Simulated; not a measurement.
# W6 at 6 levels of theory: results, times and hardware

W6 has 6 atoms, and is taken here as neutral and with spin multiplicity 5, which need not be its ground state. A run at the MP2/def2-TZVP level (240 basis functions) needed 24 s, on 4 threads of an Intel Xeon 6975P-C (Granite Rapids), building on an earlier run. Every run below took under a minute.

Neighbour distances: W–W 2.39 to 3.94 Å. Single points, run with an electronic-structure code. Settings: def2-TZVP (240 functions); unrestricted; no search from other starts; core potential; started from an earlier run. Each run used 4 threads of an Intel Xeon 6975P-C (Granite Rapids).

| Method | Energy (hartree) | Correlation energy (hartree) | Wall time | Notes |
| --- | --- | --- | --- | --- |
| BLYP-D4 | −402.42575 | – | 26 s |  |
| PBE-D4 | −402.78154 | – | 28 s |  |
| B97M-V | −402.37205 | – | 49 s |  |
| r²SCAN-D4 | −402.66364 | – | 24 s |  |
| PBE0-D4 | −402.36688 | – | 23 s |  |
| MP2 | −400.32870 | −2.31857 | 24 s | no frozen orbitals |

No ratio to PBE-D4 is drawn for the higher levels, because of a start from an earlier run. ⟨S²⟩ of the unrestricted determinant reaches 12.60, against 6.00 for a pure spin state.

The MP2 run was launched with `dft run in.yaml --threads 4 --pin off --events-out ev --progress --plain --max-ram 4787MiB`.

Times are wall-clock times, each measured once on a shared host, where other jobs can slow it. The program was a development build of December 2026, and later builds may differ in speed. Results belong to these settings; their convergence is not shown here.
